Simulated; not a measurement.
# ScIn at 2 levels of theory: results, times and hardware

The system is a crystal of composition ScIn. A relaxation of cell and atoms at the r²SCAN level (2 atoms, 6×6×6 k mesh) finished in 7.5 s, on 1 thread of an Arm Neoverse V2.

Starting cell: 2 atoms, space group Fm-3m, edges of 3.995 Å, angles of 60°, 22.55 Å³ per atom. Relaxations of cell and atoms, run with an electronic-structure code. Settings: a 6×6×6 k mesh; no spin polarisation.
- PBE (plane waves to 420 eV with PAW): 7.8 s on 1 thread of an Intel Xeon Platinum 8259CL (Cascade Lake); relaxed volume 26.23 Å³/atom, no gap
- r²SCAN (plane waves to 500 eV with PAW): 7.5 s on 1 thread of an Arm Neoverse V2; relaxed volume 26.01 Å³/atom, no gap

No ratio is drawn from the two times, since the runs differ in hardware and settings.

The r²SCAN run was launched with `dft run input.yaml --threads 1 --pin off --max-ram 3072MiB --backend cpu --events-out ev --progress --plain --runs-dir out`.

Each time is the wall time of a single run on a shared host, where other jobs can slow it. The times of the program are those of a development build of December 2026. Results belong to these settings; their convergence is not shown here.
